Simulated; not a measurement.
# The cost of calculations on C3H6CuNS

C3H6CuNS has 12 atoms, and is taken here as neutral and with spin multiplicity 1. A run at the CCSD(T)/cc-pVDZ level (147 basis functions) took 49 s, on 4 threads of an Arm Neoverse V2. Every run below took under a minute.

Neighbour distances include: Cu–S 2.13 Å, Cu–N 1.82 Å, C–S 1.84 Å, C–N 1.17 Å. Single points, computed with an electronic-structure code.

| Method | Basis | Energy (hartree) | Correlation energy (hartree) | HOMO–LUMO gap (eV) | Wall time | Hardware | Notes |
| --- | --- | --- | --- | --- | --- | --- | --- |
| PBE-D4 | def2-TZVP (242 functions) | −2210.89759 | – | 2.16 | 2.7 s | 4 threads, Arm Neoverse V2 | no search from other starts; started from an earlier run |
| r²SCAN-D4 | def2-TZVP (242 functions) | −2211.38290 | – | 2.50 | 6.5 s | 4 threads, Arm Neoverse V2 | no search from other starts; started from an earlier run |
| HF | 6-31G (88 functions) | −2207.62192 | – | 9.75 | 0.60 s | 4 threads, Arm Neoverse V2 | no search from other starts |
| PBE0-D4 | def2-TZVP (242 functions) | −2210.92890 | – | 4.00 | 4.8 s | 4 threads, Arm Neoverse V2 | no search from other starts; started from an earlier run |
| r²SCANh-D4 | def2-TZVP (242 functions) | −2211.34608 | – | 3.18 | 7.5 s | 4 threads, Arm Neoverse V2 | no search from other starts; started from an earlier run |
| ωB97M-V | def2-TZVP (242 functions) | −2211.32295 | – | 8.12 | 14 s | 4 threads, Arm Neoverse V1 | no search from other starts; started from an earlier run |
| B2PLYP | def2-TZVP (242 functions) | −2210.93960 | – | – | 7.5 s | 4 threads, Arm Neoverse V2 | 18 frozen orbitals; no search from other starts; started from an earlier run |
| MP2 | def2-TZVP (242 functions) | −2209.42734 | −1.31665 | – | 4.1 s | 4 threads, Arm Neoverse V2 | 18 frozen orbitals; no search from other starts; started from an earlier run |
| RPA@PBE | def2-TZVP (242 functions) | −2209.95028 | −1.95048 | – | 7.0 s | 4 threads, Arm Neoverse V2 | 18 frozen orbitals; no search from other starts; started from an earlier run |
| CCSD(T) | cc-pVDZ (147 functions) | −2209.49429 | −1.40136 | – | 49 s | 4 threads, Arm Neoverse V2 | 14 frozen orbitals; density fitting |

No ratio to PBE-D4/def2-TZVP is drawn for the higher levels, because of different hardware or settings or a start from an earlier run.

The CCSD(T)/cc-pVDZ run was launched with `dft run in.yaml --threads 4 --pin off --events-out ev --progress --plain --max-ram 4787MiB`.

Each time is the wall time of a single run on a host shared with other jobs, which makes it rough. The program was a development build of December 2026, and later builds may differ in speed. Unless noted, its times include a search for a lower state from other starts. The results hold for the settings shown, and need not be converged.
